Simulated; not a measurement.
# What PBE and CCSD(T) cost for C2H10BN

C2H10BN has 14 atoms, and is taken here as neutral and with spin multiplicity 1. A run at the CCSD(T)/def2-TZVPP level (264 basis functions) needed 4.0 min, on 4 threads of an AMD EPYC. Every run below took under five minutes.

Neighbour distances include: B–N 1.58 Å, C–C 1.52 Å, B–C 1.82 Å, N–H 1.01 Å. The geometry comes from a search for a transition state. Single points, computed with an electronic-structure code. Hardware for each run: 4 threads of an AMD EPYC.

| Method | Basis | Energy (hartree) | Correlation energy (hartree) | HOMO–LUMO gap (eV) | Wall time | Notes |
| --- | --- | --- | --- | --- | --- | --- |
| BLYP-D4 | def2-TZVPP (264 functions) | −161.76364 | – | – | 3.8 s |  |
| PBE-D4 | def2-TZVPP (264 functions) | −161.61882 | – | – | 3.9 s |  |
| B97M-V | def2-TZVPP (264 functions) | −161.84210 | – | – | 14 s |  |
| r²SCAN-D4 | def2-TZVPP (264 functions) | −161.74247 | – | – | 6.5 s |  |
| HF | STO-3G (30 functions) | −158.63519 | – | – | 0.36 s |  |
| B3LYP-D4 | def2-TZVPP (264 functions) | −161.87095 | – | – | 4.4 s |  |
| PBE0-D4 | def2-TZVPP (264 functions) | −161.64622 | – | 7.81 | 5.5 s |  |
| ωB97M-V | def2-TZVPP (264 functions) | −161.73795 | – | – | 14 s |  |
| PBE-QIDH | def2-TZVPP (264 functions) | −161.61741 | – | – | 11 s | 4 frozen orbitals |
| MP2 | def2-QZVPP (528 functions) | −161.46065 | −0.78001 | – | 54 s | 4 frozen orbitals |
| RPA@PBE | def2-TZVPP (264 functions) | −161.87880 | −1.24530 | – | 10 s | 4 frozen orbitals |
| CCSD(T) | def2-TZVPP (264 functions) | −161.48248 | −0.81008 | – | 4.0 min | 4 frozen orbitals |

On like hardware and at like settings, PBE-QIDH/def2-TZVPP took about 2.7 times as long as PBE-D4/def2-TZVPP, RPA@PBE/def2-TZVPP about 2.5 times and CCSD(T)/def2-TZVPP about 61 times. No ratio to PBE-D4/def2-TZVPP is drawn for MP2/def2-QZVPP, since the runs differ in settings.

The CCSD(T)/def2-TZVPP run was launched with `dft run in.yaml --threads 4 --pin off --events-out ev --progress --plain --max-ram 9574MiB`.

Times are wall-clock times, each measured once on a shared host, where other jobs can slow it. The times of the program are those of a development build of December 2026. Unless noted, its times include a search for a lower state from other starts. The results hold for the settings shown, and need not be converged.
